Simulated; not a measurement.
# CdO3: results and run times by method

The system is a crystal of composition CdO3. A run at the r²SCAN level (8 atoms, 12×12×4 k mesh) needed 57 s, on 1 thread of an Intel Xeon Platinum 8259CL (Cascade Lake). Every run below took under a minute.

Cell: 8 atoms, space group P4/nmm, edges of 3.282, 3.282 and 10.834 Å, angles of 90°, 14.59 Å³ per atom. Single points with forces and stress, computed with an electronic-structure code. Settings: no spin polarisation. Each run used 1 thread of an Intel Xeon Platinum 8259CL (Cascade Lake).

| Method | Basis | k mesh | Gap (eV) | Pressure (GPa) | Largest force (eV/Å) | Wall time |
| --- | --- | --- | --- | --- | --- | --- |
| PBE | PAW, 420 eV | 6×6×2 | 0.04 | 0.0 | 0.020 | 6.3 s |
| r²SCAN | PAW, 500 eV | 12×12×4 | none | −4.1 | 0.759 | 57 s |

No cost ratio is given, since the runs differ in settings.

The r²SCAN run was launched with `dft run input.yaml --threads 1 --pin off --max-ram 2560MiB --backend cpu --events-out ev --progress --plain --runs-dir out`.

Each time is the wall time of a single run on a host shared with other jobs, which makes it rough. The times of the program are those of a development build of December 2026. Gaps are read on the k mesh, which can miss the band edges. The results hold for the settings shown, and need not be converged.
